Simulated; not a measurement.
# How long does CCSD(T) take for C3H8AlN?

C3H8AlN has 13 atoms, and is taken here as neutral and with spin multiplicity 1. A run at the CCSD(T)/def2-TZVPP level (278 basis functions) took 2.0 min, on 4 threads of an Intel Xeon Platinum 8259CL (Cascade Lake).

Neighbour distances include: Al–N 2.00 Å, Al–C 1.95 to 2.43 Å, C–N 1.51 Å, C–C 1.53 to 1.56 Å. Single points, computed with an electronic-structure code. Hardware for each run: 4 threads of an Intel Xeon Platinum 8259CL (Cascade Lake).

| Method | Basis | Energy (hartree) | Correlation energy (hartree) | HOMO–LUMO gap (eV) | Dipole (D) | Wall time | Notes |
| --- | --- | --- | --- | --- | --- | --- | --- |
| PBE-D4 | def2-TZVPP (278 functions) | −416.00160 | – | 4.50 | 2.45 | 3.6 s | also forces |
| r²SCAN-D4 | def2-TZVPP (278 functions) | −416.23298 | – | 5.13 | 2.44 | 6.0 s | also forces |
| B3LYP-D4 | def2-TZVPP (278 functions) | −416.40557 | – | 5.97 | 2.35 | 6.0 s | also forces |
| PBE0-D4 | def2-TZVPP (278 functions) | −416.04758 | – | 6.41 | – | 4.2 s |  |
| ωB97X-V | def2-TZVPP (278 functions) | −416.27390 | – | 10.52 | – | 9.0 s |  |
| B2PLYP | def2-TZVPP (278 functions) | −416.08549 | – | – | – | 7.0 s | 9 frozen orbitals |
| MP2 | def2-QZVPP (538 functions) | −415.54495 | −0.86531 | – | – | 33 s | 9 frozen orbitals |
| CCSD(T) | def2-TZVPP (278 functions) | −415.55585 | −0.89123 | – | – | 2.0 min | 9 frozen orbitals |

At the same numerical settings on the same kind of machine, r²SCAN-D4/def2-TZVPP took about 1.7 times as long as PBE-D4/def2-TZVPP, and B3LYP-D4/def2-TZVPP about 1.7 times. No ratio to PBE-D4/def2-TZVPP is drawn for the other higher levels, since the runs differ in settings.

The CCSD(T)/def2-TZVPP run was launched with `dft run in.yaml --threads 4 --pin off --events-out ev --progress --plain --max-ram 10444MiB`.

Times are wall-clock times, each measured once on a shared host, where other jobs can slow it. The program was a development build of December 2026, and later builds may differ in speed. Unless noted, its times include a search for a lower state from other starts. Results belong to these settings; their convergence is not shown here.
